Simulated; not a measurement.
# CsRb2PdF6: results and run times by method

The system is a crystal of composition CsRb2PdF6. A run at the r²SCAN level (10 atoms, 6×6×6 k mesh) finished in 86 s, on 2 threads of an Arm Neoverse V1. Every run below took under five minutes.

Cell: 10 atoms, space group Fm-3m, edges of 6.805 Å, angles of 60°, 22.29 Å³ per atom. Single points with forces, stress, Bader charges, populations and fields on a grid, computed with an electronic-structure code. Settings: plane waves to 500 eV with PAW; a 6×6×6 k mesh; spin-polarised. Each one ran with 2 threads of an Arm Neoverse V1.
- PBE: 57 s; no gap, pressure −0.3 GPa, largest force 0.116 eV/Å, net moment 1.00 μB
- r²SCAN: 86 s; no gap, pressure −2.2 GPa, largest force 0.410 eV/Å, net moment 1.00 μB

No cost ratio is given, since the runs differ in settings.

The r²SCAN run was launched with `dft run input.yaml --threads 2 --pin off --max-ram 4096MiB --backend cpu --events-out ev --progress --plain --runs-dir out`.

Times are wall-clock times, each measured once on a shared host, where other jobs can slow it. The times of the program are those of a development build of December 2026. With spin, its times can include a search for a lower state. The results hold for the settings shown, and need not be converged.
